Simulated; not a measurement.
# CH3FMgSn at 2 levels of theory: results, times and hardware

CH3FMgSn (SMILES [F][Mg][CH2][SnH]) has 7 atoms, and is taken here as neutral and with spin multiplicity 1. A run at the CCSD(T)/def2-TZVP level (162 basis functions) took 91 s, on 2 threads of an Arm Neoverse V1.

Neighbour distances include: Sn–C 2.17 Å, Mg–F 1.76 Å, Mg–C 2.09 Å, Sn–H 1.80 Å. Single points, run with an electronic-structure code. Settings: core potential. Hardware for each run: 2 threads of an Arm Neoverse V1.

| Method | Basis | Energy (hartree) | Correlation energy (hartree) | HOMO–LUMO gap (eV) | Dipole (D) | Wall time | Notes |
| --- | --- | --- | --- | --- | --- | --- | --- |
| PBE0 | def2-TZVPD (195 functions) | −553.98692 | – | 3.74 | 2.30 | 6.3 s | also forces |
| CCSD(T) | def2-TZVP (162 functions) | −553.08406 | −0.97795 | – | – | 91 s | 7 frozen orbitals |

No ratio is drawn from the two times, since the runs differ in settings.

The CCSD(T)/def2-TZVP run was launched with `dft run input.yaml --threads 2 --pin off --max-ram 4350MiB --events-out events.jsonl --progress --plain --runs-dir runs`.

Times are wall-clock times, each measured once on a shared host, where other jobs can slow it. The times of the program are those of a development build of December 2026. Unless noted, its times include a search for a lower state from other starts. Results belong to these settings; their convergence is not shown here.
